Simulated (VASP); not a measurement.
# What PBE and r²SCAN cost for TlC

The system is a crystal of composition TlC. A run at the r²SCAN level (2 atoms, 11×11×11 k mesh) finished in 88 s in VASP, with 1 MPI rank on an Intel Xeon Platinum 8488C (Sapphire Rapids). Every run below took under five minutes.

Cell: 2 atoms, space group Fm-3m, edges of 3.559 Å, angles of 60°, 15.93 Å³ per atom. Single points, computed with VASP 6.6.1. Settings: no spin polarisation.
- PBE (plane waves to 600 eV with PAW (C, Tl_d); 7×7×7 mesh): 11 s with 1 MPI rank on an Intel Xeon 6975P-C (Granite Rapids); no gap, pressure 0.3 GPa
- PBEsol (plane waves to 520 eV with PAW (C, Tl_d); 16×16×16 mesh): 52 s with 1 MPI rank on an Intel Xeon Platinum 8488C (Sapphire Rapids); no gap, pressure −5.0 GPa

No ratio is drawn from the two times, since the runs differ in hardware and settings.

Another cell: 2 atoms, space group Fm-3m, edges of 3.626 Å, angles of 60°, 16.86 Å³ per atom. Single point, run with VASP 6.6.1. Settings: plane waves to 660 eV with PAW (C, Tl_d); an 11×11×11 k mesh; no spin polarisation. r²SCAN took 88 s with 1 MPI rank on an Intel Xeon Platinum 8488C (Sapphire Rapids). Result: no gap, pressure −6.6 GPa.

The time of r²SCAN includes a first step with PBE, which took 19 s.

Each step of the r²SCAN run was launched with `mpirun -np 1 vasp_std > vasp.out`.

Times are wall-clock times, each measured once on a host shared with other jobs, which makes it rough. The results hold for the settings shown, and need not be converged.
